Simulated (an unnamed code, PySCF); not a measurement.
# C5H5BO2 at 3 levels of theory: results, times and hardware

C5H5BO2 (SMILES C#C[BH-]1OC=CC=[O+]1) has 13 atoms, and is taken here as neutral and with spin multiplicity 1.

Neighbour distances include: C–O 1.26 Å, B–O 1.55 to 1.56 Å, C–C 1.20 to 1.39 Å, B–C 1.56 Å. Single points, run with the unnamed code. Hardware for each run: 4 threads of an Arm Neoverse V2.
- r²SCAN-D4 (def2-SVP, 137 functions; no search from other starts): 1.6 s; energy −368.32641 hartree
- HF (STO-3G, 45 functions): 0.16 s; energy −361.94686 hartree

No cost ratio is given, since the runs differ in settings.

Another geometry was used too. Neighbour distances include: C–O 1.26 Å, B–O 1.56 Å, C–C 1.20 to 1.39 Å, B–C 1.56 Å. NMR calculation with field gradients, a triplet excitation and fields on a grid, computed with PySCF 2.14.0 (with in-house routines). Settings: pcSseg-1 (161 functions); density fitting; PBE0. Result: mean C shielding 53.2 ppm, mean H shielding 26.25 ppm, HOMO–LUMO gap 4.89 eV.

The r²SCAN-D4/def2-SVP run was launched with `dft run input.yaml --threads 4 --pin off --max-ram 7830MiB --events-out events.jsonl --progress --plain --runs-dir runs`.

Times are wall-clock times, each measured once on a host shared with other jobs, which makes it rough. The unnamed code was a development build of December 2026, and later builds may differ in speed. Unless noted, its times include a search for a lower state from other starts. The results hold for the settings shown, and need not be converged.
